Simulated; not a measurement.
# Timings for GeHSCl2F: PBE, CCSD(T) and more

GeHSCl2F (SMILES [F][Ge]([SH])([Cl])[Cl]) has 6 atoms, and is taken here as neutral and with spin multiplicity 3, which need not be its ground state. A run at the CCSD(T)/cc-pVDZ level (100 basis functions) took 4.5 min, on 1 thread of an Arm Neoverse V2. Every run below took under five minutes.

Neighbour distances: Ge–Cl 2.11 to 2.12 Å, Ge–S 2.18 Å, Ge–F 1.72 Å, S–H 1.35 Å. Single points, computed with an electronic-structure code. Settings: cc-pVDZ (100 functions); unrestricted. Each run used 1 thread of an Arm Neoverse V2.

| Method | Energy (hartree) | Correlation energy (hartree) | Wall time | Notes |
| --- | --- | --- | --- | --- |
| PBE | −3495.03753 | – | 46 s |  |
| SVWN5 | −3487.88814 | – | 25 s |  |
| r²SCAN | −3495.85340 | – | 1.8 min |  |
| HF | −3491.85771 | – | 33 s |  |
| B3LYP | −3496.06907 | – | 69 s |  |
| PBE0 | −3495.18947 | – | 59 s |  |
| MP2 | −3492.53396 | −0.67625 | 36 s | 25 frozen orbitals |
| CCSD(T) | −3492.59650 | −0.73879 | 4.5 min | 25 frozen orbitals |

No ratio to PBE is drawn for the higher levels, because of different settings or searches for a lower state. MP2 gives 92 % of the correlation energy of CCSD(T).

The CCSD(T) run was launched with `dft run input.yaml --threads 1 --pin off --max-ram 2610MiB --events-out events.jsonl --progress --plain --runs-dir runs`.

Times are wall-clock times, each measured once on a host shared with other jobs, which makes it rough. The program was a development build of December 2026, and later builds may differ in speed. Unless noted, its times include a search for a lower state from other starts. The results hold for the settings shown, and need not be converged.
